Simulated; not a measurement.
# Timings for AlBSi2H8: PBE and r²SCANh

AlBSi2H8 (SMILES B[SiH2][AlH][SiH3]) has 12 atoms, and is taken here as neutral and with spin multiplicity 1. A geometry optimisation at the r²SCANh/6-31G level (64 basis functions) finished in 2.0 min, on 1 thread of an Arm Neoverse N1. Every run below took under five minutes.

Neighbour distances at the start include: Al–Si 2.33 to 2.40 Å, B–Si 1.90 Å, Si–H 1.41 to 1.51 Å, Al–H 1.59 Å. Geometry optimisations, run with an electronic-structure code.
- PBE-D4 (def2-SVP, 108 functions): 17 s on 4 threads of an Intel Xeon 6975P-C (Granite Rapids); energy −850.25010 hartree, dipole 0.80 D
- r²SCANh (6-31G, 64 functions): 2.0 min on 1 thread of an Arm Neoverse N1; energy −850.78602 hartree, dipole 0.29 D

No ratio is drawn from the two times, since the runs differ in hardware and settings.

The r²SCANh/6-31G run was launched with `dft run input.yaml --threads 1 --pin off --max-ram 2048MiB --backend cpu --events-out ev --progress --plain --runs-dir out`.

Each time is the wall time of a single run on a host shared with other jobs, which makes it rough. The program was a development build of December 2026, and later builds may differ in speed. Unless noted, its times include a search for a lower state from other starts. The results hold for the settings shown, and need not be converged.
